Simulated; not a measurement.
# C3HB at 3 levels of theory: results, times and hardware

C3HB (SMILES B1[C+]2[C][C-]12) has 5 atoms, and is taken here as neutral and with spin multiplicity 1. A run at the CCSD(T)/def2-TZVPP level (138 basis functions) needed 14 s, on 2 threads of an Intel Xeon at 2.5 GHz (Skylake/Cascade Lake). Every run below took under a minute.

Neighbour distances: C–C 1.43 to 1.49 Å, B–C 1.49 Å, B–H 1.18 Å. Single points, run with an electronic-structure code. Hardware for each run: 2 threads of an Intel Xeon at 2.5 GHz (Skylake/Cascade Lake).

| Method | Basis | Energy (hartree) | Correlation energy (hartree) | HOMO–LUMO gap (eV) | Dipole (D) | Wall time | Notes |
| --- | --- | --- | --- | --- | --- | --- | --- |
| PBE0 | def2-TZVPD (157 functions) | −139.40300 | – | 3.91 | 3.25 | 3.9 s | also forces |
| CCSD(T) | def2-TZVPP (138 functions) | −139.25829 | −0.55720 | – | – | 14 s | 4 frozen orbitals |

No ratio is drawn from the two times, since the runs differ in settings.

Another geometry was used too. Neighbour distances: C–C 1.42 to 1.55 Å, B–C 1.50 Å, B–H 1.15 Å. Single point, run with an electronic-structure code. Settings: def2-SVP (61 functions); no search from other starts. r²SCAN-D4 took 1.7 s on 2 threads of an Intel Xeon at 2.5 GHz (Skylake/Cascade Lake). Result: energy −139.33482 hartree.

The CCSD(T)/def2-TZVPP run was launched with `dft run input.yaml --threads 2 --pin off --max-ram 4350MiB --events-out events.jsonl --progress --plain --runs-dir runs`.

Times are wall-clock times, each measured once on a shared host, where other jobs can slow it. The program was a development build of December 2026, and later builds may differ in speed. Unless noted, its times include a search for a lower state from other starts. The results hold for the settings shown, and need not be converged.
